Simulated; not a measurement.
# What r²SCAN and MP2 cost for C3NaO

C3NaO (SMILES O=[C]C#[C][Na]) has 5 atoms, and is taken here as neutral and with spin multiplicity 2. A run at the MP2/def2-TZVPP level (156 basis functions) finished in 65 s, on 1 thread of an Arm Neoverse N1. Every run below took under five minutes.

Neighbour distances: Na–C 2.28 Å, C–O 1.19 Å, C–C 1.28 to 1.30 Å. Single points, computed with an electronic-structure code. Settings: unrestricted. Hardware for each run: 1 thread of an Arm Neoverse N1.

| Method | Basis | Energy (hartree) | Correlation energy (hartree) | Dipole (D) | Wall time | Notes |
| --- | --- | --- | --- | --- | --- | --- |
| PBE0 | def2-TZVPD (186 functions) | −351.46492 | – | 9.87 | 77 s | also forces |
| MP2 | def2-TZVPP (156 functions) | −351.08420 | −0.80356 | – | 65 s | 5 frozen orbitals |
| CCSD(T) | def2-SVP (71 functions) | −350.56772 | −0.56818 | – | 40 s | 5 frozen orbitals |

No ratio to PBE0/def2-TZVPD is drawn for MP2/def2-TZVPP or CCSD(T)/def2-SVP, since the runs differ in settings. ⟨S²⟩ of the unrestricted determinant reaches 0.97, against 0.75 for a pure spin state.

Another geometry was used too. Neighbour distances: Na–C 2.28 Å, C–O 1.18 Å, C–C 1.26 to 1.29 Å. Single point, computed with an electronic-structure code. Settings: def2-SVP (71 functions); unrestricted; no search from other starts. r²SCAN-D4 took 7.8 s on 1 thread of an Arm Neoverse N1. Result: energy −351.37953 hartree.

The MP2/def2-TZVPP run was launched with `dft run input.yaml --threads 1 --pin off --max-ram 2610MiB --events-out events.jsonl --progress --plain --runs-dir runs`.

Times are wall-clock times, each measured once on a host shared with other jobs, which makes it rough. The program was a development build of December 2026, and later builds may differ in speed. Unless noted, its times include a search for a lower state from other starts. The results hold for the settings shown, and need not be converged.
